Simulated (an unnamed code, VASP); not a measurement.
# Timings for Sc2SnS4: r²SCAN

The system is a crystal of composition Sc2SnS4. A relaxation of cell and atoms at the r²SCAN+rVV10 level (7 atoms, 6×6×6 k mesh) finished in 61 s in the unnamed code, on 4 threads of an Arm Neoverse V1.

Starting cell: 7 atoms, space group I-42m, edges of 5.568 Å, angles of 111.1°, 111.1° and 106.3°, 18.94 Å³ per atom. Relaxation of cell and atoms, computed with the unnamed code. Further output: fields on a grid. Settings: plane waves to 500 eV with PAW; a 6×6×6 k mesh; no spin polarisation. r²SCAN+rVV10 took 61 s on 4 threads of an Arm Neoverse V1. Result: relaxed volume 19.61 Å³/atom, no gap.

The cell is the same as at the start above. Single point with forces and stress, computed with VASP 6.6.1. Settings: plane waves to 520 eV with PAW (S, Sc_sv, Sn_d); a 6×6×6 k mesh; no spin polarisation. Result: no gap, pressure 0.1 GPa, largest force 0.011 eV/Å.

The r²SCAN+rVV10 run was launched with `dft run input.yaml --threads 4 --pin off --max-ram 4608MiB --backend cpu --events-out ev --progress --plain --runs-dir out`.

Times are wall-clock times, each measured once on a shared host, where other jobs can slow it. The times of the unnamed code are those of a development build of December 2026. The results hold for the settings shown, and need not be converged.
